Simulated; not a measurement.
# Timings for C2H3F2Ga: HF and r²SCAN

C2H3F2Ga has 8 atoms, and is taken here as neutral and with spin multiplicity 1. A run at the r²SCAN-D4/def2-SVP level (103 basis functions) finished in 1.6 s, on 2 threads of an Arm Neoverse V1.

Neighbour distances: Ga–F 1.84 Å, C–F 1.37 Å, C–C 1.31 Å, C–H 1.07 to 1.08 Å. No bond of normal length joins C2H3F and GaF, which come within 2.39 Å. Single points, run with an electronic-structure code. Each one ran with 2 threads of an Arm Neoverse V1.

| Method | Basis | Energy (hartree) | Wall time | Notes |
| --- | --- | --- | --- | --- |
| r²SCAN-D4 | def2-SVP (103 functions) | −2201.97182 | 1.6 s | no search from other starts |
| HF | STO-3G (41 functions) | −2173.40043 | 0.78 s |  |

No ratio is drawn from the two times, since the runs differ in settings.

The r²SCAN-D4/def2-SVP run was launched with `dft run input.yaml --threads 2 --pin off --max-ram 4350MiB --events-out events.jsonl --progress --plain --runs-dir runs`.

Each time is the wall time of a single run on a host shared with other jobs, which makes it rough. The times of the program are those of a development build of December 2026. Unless noted, its times include a search for a lower state from other starts. The results hold for the settings shown, and need not be converged.
